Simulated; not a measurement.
C3H7Zn at 2 levels of theory: results, times and hardware

C3H7Zn has 11 atoms, and is taken here with a charge of +1 and with spin multiplicity 1. A run at the r²SCAN-D4/def2-SVP level (108 basis functions) needed 1.7 s, on 2 threads of an Intel Xeon at 2.7 GHz. Every run below took under ten seconds.

Neighbour distances: Zn–C 2.19 to 2.40 Å, C–C 1.36 to 1.48 Å, Zn–H 1.47 Å, C–H 1.08 to 1.09 Å. Single points, run with an electronic-structure code. Hardware for each run: 2 threads of an Intel Xeon at 2.7 GHz.

Method     Basis                     Energy (hartree)  Wall time  Notes
r²SCAN-D4  def2-SVP (108 functions)  −1897.19582       1.7 s      no search from other starts
HF         STO-3G (40 functions)     −1873.26597       0.95 s

No ratio is drawn from the two times, since the runs differ in settings.

The r²SCAN-D4/def2-SVP run was launched with:
    dft run input.yaml --threads 2 --pin off --max-ram 4350MiB --events-out events.jsonl --progress --plain --runs-dir runs

Times are wall-clock times, each measured once on a shared host, where other jobs can slow it. The program was a development build of December 2026, and later builds may differ in speed. Unless noted, its times include a search for a lower state from other starts. The results hold for the settings shown, and need not be converged.
